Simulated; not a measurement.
C3H7Ag: results and run times by method

C3H7Ag (SMILES C[CH](C)[Ag]) has 11 atoms, and is taken here as neutral and with spin multiplicity 1. A run at the CCSD(T)/def2-SVP level (108 basis functions) took 23 s, on 2 threads of an Arm Neoverse V1. Every run below took under a minute.

Neighbour distances: Ag–C 2.13 Å, C–C 1.52 Å, C–H 1.10 to 1.11 Å. Single points, run with an electronic-structure code. Settings: core potential. Hardware for each run: 2 threads of an Arm Neoverse V1.

Method   Basis                       Energy (hartree)  Correlation energy (hartree)  Wall time  Notes
MP2      def2-TZVPP (247 functions)  −265.02542        −1.23561                      7.5 s      3 frozen orbitals
CCSD(T)  def2-SVP (108 functions)    −264.47965        −0.85041                      23 s       3 frozen orbitals

No ratio is drawn from the two times, since the runs differ in settings.

Another geometry was used too. Neighbour distances: Ag–C 2.19 Å, C–C 1.54 Å, C–H 1.09 to 1.10 Å. Single point, run with an electronic-structure code. Settings: def2-SVP (108 functions); no search from other starts; core potential. r²SCAN-D4 took 2.4 s on 2 threads of an Arm Neoverse V1. Result: energy −265.34298 hartree.

The CCSD(T)/def2-SVP run was launched with:
    dft run input.yaml --threads 2 --pin off --max-ram 4350MiB --events-out events.jsonl --progress --plain --runs-dir runs

Times are wall-clock times, each measured once on a shared host, where other jobs can slow it. The program was a development build of December 2026, and later builds may differ in speed. Unless noted, its times include a search for a lower state from other starts. Results belong to these settings; their convergence is not shown here.
